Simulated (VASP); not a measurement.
The cost of calculations on CdSnBi2Te4

The system is a crystal of composition CdSnBi2Te4. A run at the r²SCAN level (8 atoms, 4×4×4 k mesh) finished in 7.8 min in VASP, with 1 MPI rank on an Intel Xeon (Emerald Rapids).

Starting cell: 8 atoms, space group I-42m, edges of 6.982 Å, angles of 105.6°, 105.6° and 117.6°, 32.25 Å³ per atom. Relaxations of cell and atoms, computed with VASP 6.6.1. Settings: plane waves to 600 eV with PAW (Bi_d, Cd, Sn_d, Te); no spin polarisation.

Method  k mesh         Relaxed volume (Å³/atom)  Gap (eV)  Wall time  Hardware
LDA     4×4×4 shifted  27.77                     none      41 min     1 MPI rank, AMD EPYC (Zen 5)
PBE     4×4×4          30.32                     none      19 min     1 MPI rank, Intel Xeon

No cost ratio is given, since the runs differ in hardware and settings.

Another cell: 8 atoms, space group I-42m, edges of 6.805 Å, angles of 109.3°, 109.3° and 109.8°, 30.32 Å³ per atom. Single point with forces and stress, computed with VASP 6.6.1. Settings: plane waves to 550 eV with PAW (Bi_d, Cd, Sn_d, Te); a 4×4×4 k mesh; no spin polarisation. r²SCAN took 7.8 min with 1 MPI rank on an Intel Xeon (Emerald Rapids). Result: no gap, pressure 0.0 GPa, largest force 0.018 eV/Å.

The time of r²SCAN includes a first step with PBE, which took 2.1 min.

Each step of the r²SCAN run was launched with:
    mpirun -np 1 vasp_std > vasp.out

Each time is the wall time of a single run on a shared host, where other jobs can slow it. Results belong to these settings; their convergence is not shown here.
